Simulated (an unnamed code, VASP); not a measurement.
# The cost of calculations on Li3OF

The system is a crystal of composition Li3OF. A run at the HSE06 level (5 atoms, 4×4×4 k mesh) took 4.7 s in the unnamed code, on 4 threads of an Arm Neoverse V1.

Cell: 5 atoms, space group Pm-3m, edges of 3.642 Å, angles of 90°, 9.66 Å³ per atom. Single points with forces and stress, run with the unnamed code. Settings: no spin polarisation.

| Method | Basis | k mesh | Gap (eV) | Pressure (GPa) | Wall time | Hardware |
| --- | --- | --- | --- | --- | --- | --- |
| PBE | PAW, 420 eV | 6×6×6 | 4.95 | 2.0 | 0.45 s | 4 threads, Arm Neoverse V1 |
| r²SCAN | PAW, 500 eV | 6×6×6 | 5.60 | 0.0 | 1.8 s | 2 threads, Arm Neoverse V1 |
| HSE06 | PAW, 420 eV | 4×4×4 | 6.70 | 0.0 | 4.7 s | 4 threads, Arm Neoverse V1 |

No ratio to PBE is drawn for r²SCAN or HSE06, since the runs differ in hardware or settings.

Starting cell: 5 atoms, space group Pm-3m, edges of 3.647 Å, angles of 90°, 9.70 Å³ per atom. Relaxation of cell and atoms, run with VASP 6.6.1. Settings: plane waves to 830 eV with PAW (F, Li_sv, O); a 6×6×6 k mesh; no spin polarisation; r²SCAN+rVV10 with 1 MPI rank on an Intel Xeon (Emerald Rapids). Result: relaxed volume 9.58 Å³/atom, gap 5.59 eV.

r²SCAN+rVV10 includes a first relaxation with PBE.

The HSE06 run was launched with `dft run input.yaml --threads 4 --pin off --max-ram 4608MiB --backend cpu --events-out ev --progress --plain --runs-dir out`.

Each time is the wall time of a single run on a host shared with other jobs, which makes it rough. The times of the unnamed code are those of a development build of December 2026. Gaps are read on the k mesh, which can miss the band edges. Results belong to these settings; their convergence is not shown here.
